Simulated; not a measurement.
# How long does CCSD(T) take for Au2H3?

Au2H3 has 5 atoms, and is taken here as neutral and with spin multiplicity 4, which need not be its ground state. A run at the CCSD(T)/def2-TZVP level (98 basis functions) finished in 60 s, on 4 threads of an Arm Neoverse V1, building on an earlier run. Every run below took under five minutes.

Neighbour distances: Au–Au 2.62 Å, Au–H 1.60 to 1.90 Å. Single points, run with an electronic-structure code. Settings: def2-TZVP (98 functions); unrestricted; no search from other starts; core potential; started from an earlier run. Each run used 4 threads of an Arm Neoverse V1.

| Method | Energy (hartree) | Correlation energy (hartree) | Wall time | Notes |
| --- | --- | --- | --- | --- |
| PBE-D4 | −273.20576 | – | 2.2 s |  |
| B97M-V | −273.08711 | – | 7.0 s |  |
| r²SCAN-D4 | −273.24565 | – | 4.0 s |  |
| B3LYP-D4 | −273.22677 | – | 1.9 s |  |
| r²SCAN0-D4 | −273.11530 | – | 4.4 s |  |
| ωB97M-V | −272.91179 | – | 7.5 s |  |
| B2PLYP | −272.70877 | – | 3.2 s | no frozen orbitals |
| RPA@PBE | −272.28886 | −1.19064 | 3.5 s | no frozen orbitals |
| CCSD(T) | −272.01635 | −0.86435 | 60 s | no frozen orbitals |

No ratio to PBE-D4 is drawn for the higher levels, because of different settings or a start from an earlier run.

The CCSD(T) run was launched with `dft run in.yaml --threads 4 --pin off --events-out ev --progress --plain --max-ram 3916MiB`.

Times are wall-clock times, each measured once on a shared host, where other jobs can slow it. The program was a development build of December 2026, and later builds may differ in speed. Results belong to these settings; their convergence is not shown here.
